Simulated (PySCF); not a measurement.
# How long does B3LYP take for C5H7BO2?

C5H7BO2 (SMILES CC=CC#CB(O)O) has 15 atoms, and is taken here as neutral and with spin multiplicity 1. A TDDFT calculation at the B3LYP/def2-SVPD level (222 basis functions) needed 85 s in PySCF, on 1 thread of an Intel Xeon at 2.5 GHz. Every run below took under five minutes.

Neighbour distances include: B–O 1.35 to 1.37 Å, C–C 1.21 to 1.49 Å, B–C 1.53 Å, O–H 0.95 to 0.96 Å. NMR calculation with field gradients, run with PySCF 2.14.0 (with in-house routines). Settings: pcSseg-1 (171 functions); density fitting. PBE0 took 40 s on 1 thread of an Arm Neoverse N1. Result: mean C shielding 87.3 ppm, mean H shielding 27.81 ppm, HOMO–LUMO gap 5.74 eV.

Another geometry was used too. Neighbour distances include: B–O 1.36 to 1.37 Å, C–C 1.22 to 1.49 Å, B–C 1.54 Å, O–H 0.96 Å. TDDFT calculation with polarisability, run with PySCF 2.14.0 (with in-house routines). Settings: def2-SVPD (222 functions); density fitting; continuum solvent, benzene. B3LYP (6 singlets) took 85 s on 1 thread of an Intel Xeon at 2.5 GHz. Result: lowest singlet excitation 4.74 eV, HOMO–LUMO gap 5.22 eV.

Times are wall-clock times, each measured once on a shared host, where other jobs can slow it. The results hold for the settings shown, and need not be converged.
